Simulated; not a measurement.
# How long does HSE06 take for LiSn48Se48?

The system is a supercell of composition LiSn48Se48 with a charge of +1 per cell. A run at the HSE06 level (97 atoms, 1×1×1 shifted k mesh) took 82 s, on one NVIDIA H100 GPU and 4 threads of an AMD EPYC 7R13 (Zen 3).

Cell: 97 atoms, edges of 23.624, 14.503 and 13.676 Å, angles of 90°, 90° and 35.5°, 28.03 Å³ per atom. Single points with forces, computed with an electronic-structure code. Settings: a 1×1×1 shifted k mesh; no spin polarisation. Each one ran with one NVIDIA H100 GPU and 4 threads of an AMD EPYC 7R13 (Zen 3).

| Method | Basis | Gap (eV) | Largest force (eV/Å) | Wall time |
| --- | --- | --- | --- | --- |
| r²SCAN | PAW (an earlier set), 500 eV | 1.38 | 0.245 | 7.4 s |
| HSE06 | PAW (an earlier set), 420 eV | 1.58 | 0.239 | 82 s |

No ratio is drawn from the two times, since the runs differ in settings.

Each time is the wall time of a single run on a host shared with other jobs, which makes it rough. Other jobs may have used the GPU too. The program was a development build of December 2026, and later builds may differ in speed. Gaps lie between the cell's highest filled and lowest empty level on the k mesh. The 1×1×1 mesh is coarse, and a denser one would cost more. Results belong to these settings; their convergence is not shown here.
